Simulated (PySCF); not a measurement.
# What LDA and PBE0 cost for C5H9N

C5H9N (SMILES CC1=CCNC1) has 15 atoms, and is taken here as neutral and with spin multiplicity 1. An NMR calculation at the PBE0/6-31G-J level (108 basis functions) took 27 s in PySCF, on 1 thread of an Intel Xeon at 2.5 GHz. Every run below took under a minute.

Neighbour distances: C–N 1.46 to 1.47 Å, C–C 1.32 to 1.51 Å, N–H 1.01 Å, C–H 1.07 to 1.10 Å. NMR calculations, computed with PySCF 2.14.0 (with in-house routines). Settings: density fitting.
- LDA (pcSseg-1, 147 functions; also field gradients and a triplet excitation): 16 s on 1 thread of an Arm Neoverse V2; mean C shielding 96.0 ppm, mean H shielding 28.11 ppm, HOMO–LUMO gap 4.48 eV
- PBE0 (6-31G-J, 108 functions): 27 s on 1 thread of an Intel Xeon at 2.5 GHz; mean C shielding 110.5 ppm, mean H shielding 30.03 ppm, HOMO–LUMO gap 7.06 eV

No cost ratio is given, since the runs differ in hardware and settings.

Each time is the wall time of a single run on a host shared with other jobs, which makes it rough. The results hold for the settings shown, and need not be converged.
